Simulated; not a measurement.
# The cost of calculations on Pb3TeCl4

Pb3TeCl4 has 8 atoms, and is taken here with a charge of −1 and with spin multiplicity 2. A run at the PBE0-D4/def2-TZVPD level (411 basis functions) finished in 4.7 min, on 4 threads of an Arm Neoverse N1. Every run below took under five minutes.

Neighbour distances: Pb–Te 3.02 Å, Pb–Cl 2.81 to 2.86 Å. Single points, computed with an electronic-structure code. Settings: def2-TZVPD (411 functions); unrestricted; no search from other starts; core potential. Each one ran with 4 threads of an Arm Neoverse N1.

| Method | Energy (hartree) | Wall time | Notes |
| --- | --- | --- | --- |
| PBE-D4 | −2687.33508 | 59 s | started from an earlier run |
| PBE0-D4 | −2687.38558 | 4.7 min |  |

No ratio is drawn from the two times, since the runs differ in settings. The highest filled level lies above zero in at least one run, where the extra charge is then held only by the finite basis.

The PBE0-D4 run was launched with `dft run in.yaml --threads 4 --pin off --events-out ev --progress --plain --max-ram 8704MiB`.

Each time is the wall time of a single run on a host shared with other jobs, which makes it rough. The program was a development build of December 2026, and later builds may differ in speed. The results hold for the settings shown, and need not be converged.
